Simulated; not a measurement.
# How long does CCSD(T) take for CH6GaNO?

CH6GaNO has 10 atoms, and is taken here as neutral and with spin multiplicity 1. A run at the CCSD(T)/def2-TZVPP level (225 basis functions) needed 2.2 min, on 4 threads of an Arm Neoverse V1.

Neighbour distances include: Ga–O 2.08 Å, Ga–N 1.75 Å, Ga–C 1.93 Å, O–H 0.96 to 1.10 Å. The geometry comes from a search for a transition state. Single points, run with an electronic-structure code. Each one ran with 4 threads of an Arm Neoverse V1.

| Method | Basis | Energy (hartree) | Correlation energy (hartree) | HOMO–LUMO gap (eV) | Wall time | Notes |
| --- | --- | --- | --- | --- | --- | --- |
| BLYP-D4 | def2-TZVPP (225 functions) | −2096.63471 | – | – | 2.4 s |  |
| PBE-D4 | def2-TZVPP (225 functions) | −2096.11819 | – | – | 1.8 s |  |
| B97M-V | def2-TZVPP (225 functions) | −2096.19492 | – | – | 7.5 s |  |
| r²SCAN-D4 | def2-TZVPP (225 functions) | −2096.50276 | – | – | 4.4 s |  |
| HF | STO-3G (39 functions) | −2069.31601 | – | – | 0.15 s |  |
| B3LYP-D4 | def2-TZVPP (225 functions) | −2096.66796 | – | – | 2.5 s |  |
| PBE0-D4 | def2-TZVPP (225 functions) | −2096.15778 | – | 5.92 | 3.8 s |  |
| ωB97M-V | def2-TZVPP (225 functions) | −2096.42223 | – | – | 7.5 s |  |
| B2PLYP | def2-TZVPP (225 functions) | −2096.10812 | – | – | 5.5 s | 12 frozen orbitals |
| MP2 | def2-QZVPP (440 functions) | −2095.19120 | −1.19525 | – | 28 s | 12 frozen orbitals |
| RPA@PBE | def2-TZVPP (225 functions) | −2095.27950 | −1.39768 | – | 6.5 s | 12 frozen orbitals |
| CCSD(T) | def2-TZVPP (225 functions) | −2094.89473 | −0.94741 | – | 2.2 min | 12 frozen orbitals |

With matching settings and hardware, B2PLYP/def2-TZVPP took about 3.1 times as long as PBE-D4/def2-TZVPP, RPA@PBE/def2-TZVPP about 3.6 times and CCSD(T)/def2-TZVPP about 74 times. No ratio to PBE-D4/def2-TZVPP is drawn for MP2/def2-QZVPP, since the runs differ in settings.

The CCSD(T)/def2-TZVPP run was launched with `dft run in.yaml --threads 4 --pin off --events-out ev --progress --plain --max-ram 9574MiB`.

Each time is the wall time of a single run on a host shared with other jobs, which makes it rough. The program was a development build of December 2026, and later builds may differ in speed. Unless noted, its times include a search for a lower state from other starts. The results hold for the settings shown, and need not be converged.
